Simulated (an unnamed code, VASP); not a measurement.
# How long does r²SCAN take for BaSr3O4?

The system is a crystal of composition BaSr3O4. A relaxation of cell and atoms at the r²SCAN+rVV10 level (8 atoms, 4×4×4 k mesh) finished in 38 min in VASP, with 1 MPI rank on an Intel Xeon.

Starting cell: 8 atoms, space group P-43m, edges of 5.618 Å, angles of 90°, 22.16 Å³ per atom. Relaxation of cell and atoms, run with VASP 6.6.1. Settings: plane waves to 660 eV with PAW (Ba_sv, O, Sr_sv); a 4×4×4 k mesh; no spin polarisation. r²SCAN+rVV10 took 38 min with 1 MPI rank on an Intel Xeon. Result: relaxed volume 22.77 Å³/atom, gap 2.60 eV.

The time of r²SCAN+rVV10 includes a first relaxation with PBE, which took 7.1 min.

Starting cell: 8 atoms, edges of 6.248, 6.219 and 6.162 Å, angles of 90.3°, 90° and 89.9°, 29.93 Å³ per atom. Relaxation of cell and atoms, run with the unnamed code. Further output: fields on a grid. Settings: plane waves to 420 eV with PAW; a 4×4×4 k mesh; no spin polarisation; PBEsol. Result: relaxed volume 17.83 Å³/atom, gap 2.39 eV.

Each step of the r²SCAN+rVV10 run was launched with `mpirun -np 1 vasp_std > vasp.out`.

Times are wall-clock times, each measured once on a shared host, where other jobs can slow it. Gaps are read on the k mesh, which can miss the band edges. Results belong to these settings; their convergence is not shown here.
